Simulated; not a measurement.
# The cost of calculations on RbAs4H3O12

The system is a periodic cell of composition RbAs4H3O12. A run at the r²SCAN level (20 atoms, 5×4×4 k mesh) finished in 5.5 min, on 1 thread of an Arm Neoverse V1. Every run below took under ten minutes.

Cell: 20 atoms, space group P1, edges of 5.184, 7.037 and 7.802 Å, angles of 116.5°, 95° and 95.3°, 12.55 Å³ per atom. Single points with forces, stress, populations and field gradients, run with an electronic-structure code. Settings: a 5×4×4 k mesh; no spin polarisation. Each run used 1 thread of an Arm Neoverse V1.

| Method | Basis | Gap (eV) | Pressure (GPa) | Largest force (eV/Å) | Wall time | Notes |
| --- | --- | --- | --- | --- | --- | --- |
| PBE | PAW, 420 eV | 3.22 | 5.2 | 0.573 | 2.7 min |  |
| r²SCAN | PAW, 500 eV | 3.82 | −0.8 | 0.416 | 5.5 min | also fields on a grid |

No ratio is drawn from the two times, since the runs differ in settings.

The r²SCAN run was launched with `dft run input.yaml --threads 1 --pin off --max-ram 2560MiB --backend cpu --events-out ev --progress --plain --runs-dir out`.

Each time is the wall time of a single run on a shared host, where other jobs can slow it. The times of the program are those of a development build of December 2026. Gaps are read on the k mesh, which can miss the band edges. Results belong to these settings; their convergence is not shown here.
